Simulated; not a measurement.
# How long does CCSD(T) take for C4H8B2Si?

C4H8B2Si (SMILES BC1=C[SiH2]C(B)=C1) has 15 atoms, and is taken here as neutral and with spin multiplicity 1. A run at the CCSD(T)/def2-SVP level (142 basis functions) needed 14 s, on 2 threads of an Intel Xeon 6975P-C (Granite Rapids). Every run below took under a minute.

Neighbour distances include: Si–C 1.88 to 1.89 Å, C–C 1.37 to 1.49 Å, B–C 1.53 to 1.55 Å, Si–H 1.49 Å. Single points, run with an electronic-structure code. Each one ran with 2 threads of an Intel Xeon 6975P-C (Granite Rapids).

| Method | Basis | Energy (hartree) | Correlation energy (hartree) | Wall time | Notes |
| --- | --- | --- | --- | --- | --- |
| MP2 | def2-TZVPP (340 functions) | −495.39083 | −0.93653 | 11 s | 11 frozen orbitals |
| CCSD(T) | def2-SVP (142 functions) | −495.00489 | −0.87552 | 14 s | 11 frozen orbitals |

No cost ratio is given, since the runs differ in settings.

Another geometry was used too. Neighbour distances include: Si–C 1.89 Å, C–C 1.36 to 1.46 Å, B–C 1.53 to 1.55 Å, Si–H 1.46 Å. Single point, run with an electronic-structure code. Settings: def2-SVP (142 functions); no search from other starts. r²SCAN-D4 took 2.0 s on 2 threads of an Intel Xeon 6975P-C (Granite Rapids). Result: energy −495.94492 hartree, HOMO–LUMO gap 3.02 eV.

The CCSD(T)/def2-SVP run was launched with `dft run input.yaml --threads 2 --pin off --max-ram 5220MiB --events-out events.jsonl --progress --plain --runs-dir runs`.

Each time is the wall time of a single run on a host shared with other jobs, which makes it rough. The program was a development build of December 2026, and later builds may differ in speed. Unless noted, its times include a search for a lower state from other starts. The results hold for the settings shown, and need not be converged.
